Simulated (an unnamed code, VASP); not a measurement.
How long does HSE06 take for BeIr3B?

The system is a crystal of composition BeIr3B. A run at the HSE06 level (5 atoms, 3×3×3 k mesh) needed 4.0 min in VASP, with 1 MPI rank on an Intel Xeon Platinum 8559C (Emerald Rapids).

Starting cell: 5 atoms, space group Pm-3m, edges of 3.751 Å, angles of 90°, 10.56 Å³ per atom. Relaxation of cell and atoms, computed with the unnamed code. Further output: fields on a grid. Settings: plane waves to 420 eV with PAW; a 5×5×5 k mesh; no spin polarisation; PBE. Result: relaxed volume 13.17 Å³/atom, no gap.

The cell is the same as at the start above. Single point with fields on a grid, run with VASP 6.6.1. Settings: plane waves to 520 eV with PAW (B, Be, Ir); a 3×3×3 k mesh; no spin polarisation. HSE06 took 4.0 min with 1 MPI rank on an Intel Xeon Platinum 8559C (Emerald Rapids). Result: no gap, pressure 85.7 GPa.

The time of HSE06 includes a first step with PBE, which took 4.8 s.

Each step of the HSE06 run was launched with:
    mpirun -np 1 vasp_std > vasp.out

Times are wall-clock times, each measured once on a host shared with other jobs, which makes it rough. The unnamed code was a development build of December 2026. The 3×3×3 mesh is coarse, and a denser one would cost more. The results hold for the settings shown, and need not be converged.
